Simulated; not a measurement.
# What PBE and HSE06 cost for Hf32NHO63

The system is a supercell of composition Hf32NHO63. A run at the HSE06 level (97 atoms, 1×1×1 k mesh) took 17 s, on one NVIDIA H100 GPU and 4 threads of an AMD EPYC 7R13 (Zen 3), building on an earlier run. Every run below took under a minute.

Cell: 97 atoms, edges of 10.323, 10.425 and 10.705 Å, angles of 90°, 99.7° and 90°, 11.71 Å³ per atom. Single points with forces, run with an electronic-structure code. Settings: no spin polarisation. Each one ran with one NVIDIA H100 GPU and 4 threads of an AMD EPYC 7R13 (Zen 3).

| Method | Basis | k mesh | Gap (eV) | Largest force (eV/Å) | Wall time | Notes |
| --- | --- | --- | --- | --- | --- | --- |
| PBE | PAW (an earlier set), 420 eV | 2×2×2 shifted | 3.90 | 0.033 | 14 s | started from an earlier run; also populations and analysis of states |
| r²SCAN | PAW (an earlier set), 500 eV | 1×1×1 | 4.26 | 0.290 | 3.5 s |  |
| HSE06 | PAW (an earlier set), 420 eV | 1×1×1 | 5.29 | 0.348 | 17 s | started from an earlier run; also populations and analysis of states |

No ratio to PBE is drawn for r²SCAN or HSE06, since the runs differ in settings.

Times are wall-clock times, each measured once on a host shared with other jobs, which makes it rough. Other jobs may have used the GPU too. The program was a development build of December 2026, and later builds may differ in speed. Gaps lie between the cell's highest filled and lowest empty level on the k mesh. Results belong to these settings; their convergence is not shown here.
